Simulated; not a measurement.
# How long does HSE06 take for C62As?

The system is a supercell of composition C62As. A run at the HSE06 level (63 atoms, 1×1×1 shifted k mesh) needed 2.0 min, on 7 threads of an Arm Neoverse V2.

Cell: 63 atoms, edges of 7.108 Å, angles of 90°, 5.70 Å³ per atom. Single points with forces, populations and analysis of states, computed with an electronic-structure code. Settings: a 1×1×1 shifted k mesh; spin-polarised; symmetry off. Each run used 7 threads of an Arm Neoverse V2.

| Method | Basis | Gap (eV) | Largest force (eV/Å) | Net moment (μB) | Wall time |
| --- | --- | --- | --- | --- | --- |
| r²SCAN | PAW, 500 eV | 0.16 | 0.308 | 1.00 | 27 s |
| HSE06 | PAW, 420 eV | – | 0.281 | – | 2.0 min |

No ratio is drawn from the two times, since the runs differ in settings. At one k point in this cell, the results of HSE06 may be off.

The HSE06 run was launched with `dft run in.yaml --threads 7 --pin off --max-ram 13300MiB --runs-dir r --events-out ev --progress --plain`.

Each time is the wall time of a single run on a shared host, where other jobs can slow it. The times of the program are those of a development build of December 2026. With spin, its times can include a search for a lower state. Gaps lie between the cell's highest filled and lowest empty level on the k mesh. The 1×1×1 mesh is coarse, and a denser one would cost more. Some runs may not have reached the lowest state. Results belong to these settings; their convergence is not shown here.
